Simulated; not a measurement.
# The cost of calculations on C4H7BOSi

C4H7BOSi (SMILES B[SiH]1C=CC(O)=C1) has 14 atoms, and is taken here as neutral and with spin multiplicity 1. A run at the r²SCAN-D4/def2-SVP level (137 basis functions) took 2.0 s, on 2 threads of an Intel Xeon Platinum 8488C (Sapphire Rapids).

Neighbour distances include: Si–C 1.88 to 1.90 Å, B–Si 1.95 Å, C–O 1.36 Å, C–C 1.33 to 1.46 Å. Single points, computed with an electronic-structure code. Each run used 2 threads of an Intel Xeon Platinum 8488C (Sapphire Rapids).

| Method | Basis | Energy (hartree) | HOMO–LUMO gap (eV) | Wall time | Notes |
| --- | --- | --- | --- | --- | --- |
| r²SCAN-D4 | def2-SVP (137 functions) | −545.66740 | 2.24 | 2.0 s | no search from other starts |
| HF | STO-3G (46 functions) | −537.43690 | – | 0.28 s |  |

No ratio is drawn from the two times, since the runs differ in settings.

The r²SCAN-D4/def2-SVP run was launched with `dft run input.yaml --threads 2 --pin off --max-ram 5220MiB --events-out events.jsonl --progress --plain --runs-dir runs`.

Each time is the wall time of a single run on a host shared with other jobs, which makes it rough. The program was a development build of December 2026, and later builds may differ in speed. Unless noted, its times include a search for a lower state from other starts. The results hold for the settings shown, and need not be converged.
